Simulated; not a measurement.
# C4H8FNS: results and run times by method

C4H8FNS (SMILES CCC(F)C(N)=S) has 15 atoms, and is taken here as neutral and with spin multiplicity 1. A run at the CCSD(T)/def2-SVP level (142 basis functions) needed 29 s, on 4 threads of an Arm Neoverse V1. Every run below took under a minute.

Neighbour distances include: C–S 1.65 Å, C–F 1.39 Å, C–N 1.33 Å, C–C 1.52 Å. Single points, run with an electronic-structure code. Each run used 4 threads of an Arm Neoverse V1.

| Method | Basis | Energy (hartree) | Correlation energy (hartree) | Wall time | Notes |
| --- | --- | --- | --- | --- | --- |
| MP2 | def2-TZVPP (340 functions) | −708.99666 | −1.30589 | 9.0 s | 11 frozen orbitals |
| CCSD(T) | def2-SVP (142 functions) | −708.32672 | −1.13279 | 29 s | 11 frozen orbitals |

No cost ratio is given, since the runs differ in settings.

Another geometry was used too. Neighbour distances include: C–S 1.64 Å, C–F 1.39 Å, C–N 1.34 Å, C–C 1.51 to 1.53 Å. Single point, run with an electronic-structure code. Settings: def2-SVP (142 functions); no search from other starts. r²SCAN-D4 took 1.9 s on 4 threads of an Arm Neoverse V1. Result: energy −709.49087 hartree.

The CCSD(T)/def2-SVP run was launched with `dft run input.yaml --threads 4 --pin off --max-ram 7830MiB --events-out events.jsonl --progress --plain --runs-dir runs`.

Times are wall-clock times, each measured once on a shared host, where other jobs can slow it. The times of the program are those of a development build of December 2026. Unless noted, its times include a search for a lower state from other starts. The results hold for the settings shown, and need not be converged.
